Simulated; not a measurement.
# The cost of calculations on Zr4P4

Zr4P4 has 8 atoms, and is taken here as neutral and with spin multiplicity 1. A run at the MP2/def2-TZVP level (308 basis functions) took 2.2 min, on 4 threads of an Intel Xeon at 2.5 GHz, building on an earlier run. Every run below took under ten minutes.

Neighbour distances: Zr–Zr 2.76 to 3.18 Å, Zr–P 2.45 to 2.75 Å, P–P 2.17 Å. Single points, run with an electronic-structure code. Settings: no search from other starts. Hardware for each run: 4 threads of an Intel Xeon at 2.5 GHz.
- PBE-D4 (def2-TZVP, 308 functions; core potential; started from an earlier run; also forces): 21 s; energy −1553.34449 hartree, HOMO–LUMO gap 0.28 eV, dipole 4.27 D
- r²SCAN-D4 (def2-TZVP, 308 functions; core potential; started from an earlier run): 39 s; energy −1553.85342 hartree, HOMO–LUMO gap 0.38 eV
- HF (STO-3G, 144 functions): 19 s; energy −15360.85611 hartree, HOMO–LUMO gap 6.10 eV
- PBE0-D4 (def2-TZVP, 308 functions; core potential; started from an earlier run): 44 s; energy −1553.30748 hartree, HOMO–LUMO gap 1.49 eV
- ωB97X-V (def2-TZVP, 308 functions; core potential; started from an earlier run): 6.6 min; energy −1553.40924 hartree, HOMO–LUMO gap 4.86 eV
- MP2 (def2-TZVP, 308 functions; 20 frozen orbitals; core potential; started from an earlier run): 2.2 min; energy −1551.16306 hartree, correlation energy −2.04926 hartree

No ratio to PBE-D4/def2-TZVP is drawn for the higher levels, since the runs differ in settings.

The MP2/def2-TZVP run was launched with `dft run in.yaml --threads 4 --pin off --events-out ev --progress --plain --max-ram 6963MiB`.

Times are wall-clock times, each measured once on a shared host, where other jobs can slow it. The times of the program are those of a development build of December 2026. The results hold for the settings shown, and need not be converged.
